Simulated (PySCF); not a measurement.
# C10H12O: results and run times by method

C10H12O (SMILES OC1CCc2ccccc2C1) has 23 atoms, and is taken here as neutral and with spin multiplicity 1. An NMR calculation at the PBE0/pcSseg-1 level (247 basis functions) finished in 41 s in PySCF, on 2 threads of an Intel Xeon Platinum 8259CL (Cascade Lake).

Neighbour distances: C–O 1.41 Å, C–C 1.39 to 1.53 Å, O–H 0.96 Å, C–H 1.09 to 1.11 Å. NMR calculations, run with PySCF 2.14.0 (with in-house routines). Settings: pcSseg-1 (247 functions); density fitting. Each one ran with 2 threads of an Intel Xeon Platinum 8259CL (Cascade Lake).

| Method | Mean C shielding (ppm) | Mean H shielding (ppm) | HOMO–LUMO gap (eV) | Wall time | Notes |
| --- | --- | --- | --- | --- | --- |
| PBE0 | 86.8 | 27.22 | 6.60 | 41 s | also field gradients |
| ωB97X-D | 86.4 | 27.36 | 10.09 | 53 s |  |

No cost ratio is given, since the runs differ in settings.

Each time is the wall time of a single run on a shared host, where other jobs can slow it. The results hold for the settings shown, and need not be converged.
